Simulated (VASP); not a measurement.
Timings for NiZn: LDA, r²SCAN and more

The system is a crystal of composition NiZn. A run at the r²SCAN level (4 atoms, 8×8×8 k mesh) finished in 21 min in VASP, with 1 MPI rank on an AMD EPYC (Zen 5).

Cell: 4 atoms, space group F-43m, edges of 7.561, 3.780 and 3.780 Å, angles of 60°, 19.10 Å³ per atom. Single points with populations, run with VASP 6.6.1. Settings: spin-polarised.

Method     Basis                 k mesh  Gap (eV)  Pressure (GPa)  Wall time  Hardware                                               Notes
LDA        PAW (Ni, Zn), 600 eV  9×9×9   none      −6.1            6.6 min    1 MPI rank, AMD EPYC (Zen 5)
PBEsol-D4  PAW (Ni, Zn), 600 eV  9×9×9   none      −4.4            14 min     1 MPI rank, Intel Xeon Platinum 8259CL (Cascade Lake)  also fields on a grid
r²SCAN     PAW (Ni, Zn), 660 eV  8×8×8   none      −2.5            21 min     1 MPI rank, AMD EPYC (Zen 5)

No ratio to LDA is drawn for r²SCAN, since the runs differ in settings. The time of r²SCAN includes a first step with PBE, which took 5.3 min.

Each step of the r²SCAN run was launched with:
    mpirun -np 1 vasp_std > vasp.out

Each time is the wall time of a single run on a shared host, where other jobs can slow it. Some runs may not have reached the lowest state. The results hold for the settings shown, and need not be converged.
